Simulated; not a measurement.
# Si2H3Cl2: results and run times by method

Si2H3Cl2 has 7 atoms, and is taken here with a charge of −1 and with spin multiplicity 1. A run at the PBE0/def2-TZVPD level (205 basis functions) needed 3.3 s, on 2 threads of an Intel Xeon Platinum 8375C (Ice Lake). Every run below took under ten seconds.

Neighbour distances: Si–Cl 2.09 Å, Si–Si 2.37 Å, Si–H 1.49 Å. Single point, run with an electronic-structure code. Settings: def2-TZVPD (205 functions); no search from other starts. PBE0 took 3.3 s on 2 threads of an Intel Xeon Platinum 8375C (Ice Lake). Result: energy −1500.80952 hartree.

Another geometry was used too. Neighbour distances: Si–Cl 2.06 Å, Si–Si 2.35 Å, Si–H 1.48 to 1.49 Å. Single point with forces, computed with an electronic-structure code. Settings: def2-mTZVPP (123 functions); no search from other starts. B97M-V took 6.5 s on 4 threads of an Intel Xeon 6975P-C (Granite Rapids). Result: energy −1500.94383 hartree.

The PBE0/def2-TZVPD run was launched with `dft run input.yaml --threads 2 --pin off --max-ram 4350MiB --events-out events.jsonl --progress --plain --runs-dir runs`.

Times are wall-clock times, each measured once on a shared host, where other jobs can slow it. The times of the program are those of a development build of December 2026. The results hold for the settings shown, and need not be converged.
